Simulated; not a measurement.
# The cost of calculations on Pt3Ge2

The system is a crystal of composition Pt3Ge2. A run at the r²SCAN level (5 atoms, 6×6×6 k mesh) finished in 60 s, on 1 thread of an Intel Xeon at 2.5 GHz (Skylake/Cascade Lake).

Cell: 5 atoms, space group R32, edges of 4.547 Å, angles of 89.5°, 18.80 Å³ per atom. Single points with forces and stress, computed with an electronic-structure code. Settings: a 6×6×6 k mesh; no spin polarisation. Each one ran with 1 thread of an Intel Xeon at 2.5 GHz (Skylake/Cascade Lake).
- PBE (plane waves to 420 eV with PAW; also bands on a path, DOS, Bader charges, populations and fields on a grid): 4.2 min; no gap, pressure 0.0 GPa, largest force 0.005 eV/Å
- r²SCAN (plane waves to 500 eV with PAW): 60 s; no gap, pressure −4.5 GPa, largest force 0.125 eV/Å

No ratio is drawn from the two times, since the runs differ in settings.

The r²SCAN run was launched with `dft run input.yaml --threads 1 --pin off --max-ram 2560MiB --backend cpu --events-out ev --progress --plain --runs-dir out`.

Times are wall-clock times, each measured once on a shared host, where other jobs can slow it. The program was a development build of December 2026, and later builds may differ in speed. Results belong to these settings; their convergence is not shown here.
